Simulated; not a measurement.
# The cost of calculations on C2H21N5NiOS

C2H21N5NiOS has 31 atoms, and is taken here with a charge of +3 and with spin multiplicity 2. A run at the PBE0-D4/def2-TZVP level (456 basis functions) finished in 9.5 s, on one NVIDIA H100 GPU and 2 threads of an AMD EPYC 7R13 (Zen 3). Every run below took under ten seconds.

Neighbour distances include: Ni–O 2.10 Å, Ni–N 2.13 to 2.14 Å, S–O 1.56 Å, C–S 1.80 Å. Single points, computed with an electronic-structure code. Settings: def2-TZVP (456 functions); unrestricted; no search from other starts; density fitting. Each one ran with one NVIDIA H100 GPU and 2 threads of an AMD EPYC 7R13 (Zen 3).

| Method | Energy (hartree) | Wall time | Notes |
| --- | --- | --- | --- |
| PBE-D4 | −2342.71292 | 5.5 s | started from an earlier run |
| r²SCAN-D4 | −2343.36531 | 7.5 s | started from an earlier run |
| PBE0-D4 | −2342.74634 | 9.5 s |  |

No ratio to PBE-D4 is drawn for r²SCAN-D4 or PBE0-D4, because of different settings or a start from an earlier run. ⟨S²⟩ of the unrestricted determinant reaches 1.30, against 0.75 for a pure spin state. A busy host probably lengthened the runs of PBE-D4, r²SCAN-D4 and PBE0-D4.

The PBE0-D4 run was launched with `dft run in.yaml --threads 2 --pin off --events-out ev --progress --plain --max-ram 22528MiB --backend cuda --devices 0, --max-vram 18GiB`.

Times are wall-clock times, each measured once on a host shared with other jobs, which makes it rough. Other jobs may have used the GPU too. The times of the program are those of a development build of December 2026. The results hold for the settings shown, and need not be converged.
